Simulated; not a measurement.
# Timings for C2H7NOSi: PBE and PBE0

C2H7NOSi (SMILES COC1N[SiH2]1) has 12 atoms, and is taken here as neutral and with spin multiplicity 1. A geometry optimisation at the PBE0-D4/6-31G* level (93 basis functions) took 26 s, on 2 threads of an Arm Neoverse V2. Every run below took under a minute.

Neighbour distances at the start include: Si–N 1.62 Å, Si–C 1.89 Å, C–O 1.41 to 1.43 Å, C–N 1.40 Å. Geometry optimisations, computed with an electronic-structure code.
- PBE-D4 (def2-SVP, 109 functions): 18 s on 2 threads of an Intel Xeon 6975P-C (Granite Rapids); energy −499.18759 hartree, dipole 1.07 D
- PBE0-D4 (6-31G*, 93 functions): 26 s on 2 threads of an Arm Neoverse V2; energy −499.45444 hartree, dipole 1.01 D

No cost ratio is given, since the runs differ in hardware and settings.

The PBE0-D4/6-31G* run was launched with `dft run input.yaml --threads 2 --pin off --max-ram 3072MiB --backend cpu --events-out ev --progress --plain --runs-dir out`.

Times are wall-clock times, each measured once on a host shared with other jobs, which makes it rough. The program was a development build of December 2026, and later builds may differ in speed. Unless noted, its times include a search for a lower state from other starts. Results belong to these settings; their convergence is not shown here.
